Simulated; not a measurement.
# The cost of calculations on C6H11Cl

C6H11Cl (SMILES CC1CCCC1Cl) has 18 atoms, and is taken here as neutral and with spin multiplicity 1. A run at the CCSD(T)/def2-SVP level (157 basis functions) needed 2.4 min, on 2 threads of an Intel Xeon at 2.5 GHz (Skylake/Cascade Lake). Every run below took under five minutes.

Neighbour distances: C–Cl 1.79 Å, C–C 1.51 to 1.54 Å, C–H 1.10 to 1.11 Å. Single points, run with an electronic-structure code. Each one ran with 2 threads of an Intel Xeon at 2.5 GHz (Skylake/Cascade Lake).

| Method | Basis | Energy (hartree) | Correlation energy (hartree) | Wall time | Notes |
| --- | --- | --- | --- | --- | --- |
| MP2 | def2-TZVPP (382 functions) | −694.44092 | −1.22449 | 68 s | 11 frozen orbitals |
| CCSD(T) | def2-SVP (157 functions) | −693.90614 | −1.09957 | 2.4 min | 11 frozen orbitals |

No cost ratio is given, since the runs differ in settings.

Another geometry was used too. Neighbour distances: C–Cl 1.79 Å, C–C 1.52 to 1.54 Å, C–H 1.09 to 1.10 Å. Single point, computed with an electronic-structure code. Settings: def2-SVP (157 functions); no search from other starts. r²SCAN-D4 took 7.5 s on 2 threads of an Intel Xeon at 2.5 GHz (Skylake/Cascade Lake). Result: energy −694.98277 hartree, HOMO–LUMO gap 7.61 eV.

The CCSD(T)/def2-SVP run was launched with `dft run input.yaml --threads 2 --pin off --max-ram 5220MiB --events-out events.jsonl --progress --plain --runs-dir runs`.

Each time is the wall time of a single run on a shared host, where other jobs can slow it. The program was a development build of December 2026, and later builds may differ in speed. Unless noted, its times include a search for a lower state from other starts. The results hold for the settings shown, and need not be converged.
